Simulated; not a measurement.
# Timings for CH4AlBNa: HF and r²SCAN

CH4AlBNa (SMILES [Na][Al]1<-[BH2][CH2]1) has 8 atoms, and is taken here as neutral and with spin multiplicity 2. A run at the r²SCAN-D4/def2-SVP level (81 basis functions) needed 6.0 s, on 1 thread of an Arm Neoverse V1. Every run below took under ten seconds.

Neighbour distances include: Na–Al 2.78 Å, Al–C 2.00 Å, Al–B 2.22 Å, B–C 1.58 Å. Single points, run with an electronic-structure code. Settings: unrestricted. Each one ran with 1 thread of an Arm Neoverse V1.
- r²SCAN-D4 (def2-SVP, 81 functions; no search from other starts): 6.0 s; energy −469.74289 hartree
- HF (STO-3G, 32 functions): 0.28 s; energy −462.83483 hartree

No cost ratio is given, since the runs differ in settings.

The r²SCAN-D4/def2-SVP run was launched with `dft run input.yaml --threads 1 --pin off --max-ram 2610MiB --events-out events.jsonl --progress --plain --runs-dir runs`.

Each time is the wall time of a single run on a shared host, where other jobs can slow it. The times of the program are those of a development build of December 2026. Unless noted, its times include a search for a lower state from other starts. Results belong to these settings; their convergence is not shown here.
